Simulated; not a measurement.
# CH3ClN2: results and run times by method

CH3ClN2 has 7 atoms, and is taken here with a charge of +1 and with spin multiplicity 2. A run at the CCSD(T)/def2-TZVPP level (177 basis functions) finished in 6.1 min, on 2 threads of an Intel Xeon Platinum 8581C (Emerald Rapids). Every run below took under ten minutes.

Neighbour distances: C–Cl 1.77 Å, C–N 1.25 to 1.36 Å, N–H 1.00 to 1.01 Å. Single points, run with an electronic-structure code. Settings: unrestricted. Hardware for each run: 2 threads of an Intel Xeon Platinum 8581C (Emerald Rapids).

| Method | Basis | Energy (hartree) | Correlation energy (hartree) | Wall time | Notes |
| --- | --- | --- | --- | --- | --- |
| PBE-D4 | def2-TZVPP (177 functions) | −608.97945 | – | 7.5 s |  |
| r²SCAN-D4 | def2-TZVPP (177 functions) | −609.22532 | – | 9.0 s |  |
| B3LYP-D4 | def2-TZVPP (177 functions) | −609.35418 | – | 6.5 s |  |
| PBE0-D4 | def2-TZVPP (177 functions) | −609.01346 | – | 8.5 s |  |
| ωB97M-V | def2-TZVPP (177 functions) | −609.25251 | – | 23 s |  |
| B2PLYP | def2-TZVPP (177 functions) | −609.07975 | – | 17 s | 8 frozen orbitals |
| MP2 | def2-QZVPP (331 functions) | −608.53549 | −0.74877 | 73 s | 8 frozen orbitals |
| CCSD(T) | def2-TZVPP (177 functions) | −608.54122 | −0.77369 | 6.1 min | 8 frozen orbitals |

No ratio to PBE-D4/def2-TZVPP is drawn for the higher levels, because of different settings or searches for a lower state. ⟨S²⟩ of the unrestricted determinant reaches 0.94, against 0.75 for a pure spin state.

The CCSD(T)/def2-TZVPP run was launched with `dft run in.yaml --threads 2 --pin off --events-out ev --progress --plain --max-ram 4352MiB`.

Each time is the wall time of a single run on a shared host, where other jobs can slow it. The program was a development build of December 2026, and later builds may differ in speed. Unless noted, its times include a search for a lower state from other starts. The results hold for the settings shown, and need not be converged.
